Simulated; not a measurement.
# What PBE and HSE06 cost for Hf31AsHO64

The system is a supercell of composition Hf31AsHO64 with a charge of +1 per cell. A run at the HSE06 level (97 atoms, 1×1×1 k mesh) took 76 s, on one NVIDIA H100 GPU and 4 threads of an AMD EPYC 7R13 (Zen 3), building on an earlier run. Every run below took under five minutes.

Cell: 97 atoms, edges of 10.589, 11.438 and 10.203 Å, angles of 90°, 90° and 62.4°, 11.29 Å³ per atom. Single points with forces, run with an electronic-structure code. Settings: spin-polarised; total moment held. Hardware for each run: one NVIDIA H100 GPU and 4 threads of an AMD EPYC 7R13 (Zen 3).
- PBE (plane waves to 420 eV with PAW (an earlier set); 2×2×2 shifted mesh; started from an earlier run; also populations, field gradients and analysis of states): 39 s; gap 0.44 eV, largest force 0.055 eV/Å, net moment 1.00 μB
- r²SCAN (plane waves to 500 eV with PAW (an earlier set); 1×1×1 mesh): 6.6 s; gap 0.88 eV, largest force 0.570 eV/Å, net moment 1.00 μB
- HSE06 (plane waves to 420 eV with PAW (an earlier set); 1×1×1 mesh; started from an earlier run; also populations, field gradients and analysis of states): 76 s; gap 1.63 eV, largest force 0.789 eV/Å, net moment 1.00 μB

No ratio to PBE is drawn for r²SCAN or HSE06, since the runs differ in settings.

Times are wall-clock times, each measured once on a host shared with other jobs, which makes it rough. Other jobs may have used the GPU too. The times of the program are those of a development build of December 2026. With spin, its times can include a search for a lower state. Gaps lie between the cell's highest filled and lowest empty level on the k mesh. Results belong to these settings; their convergence is not shown here.
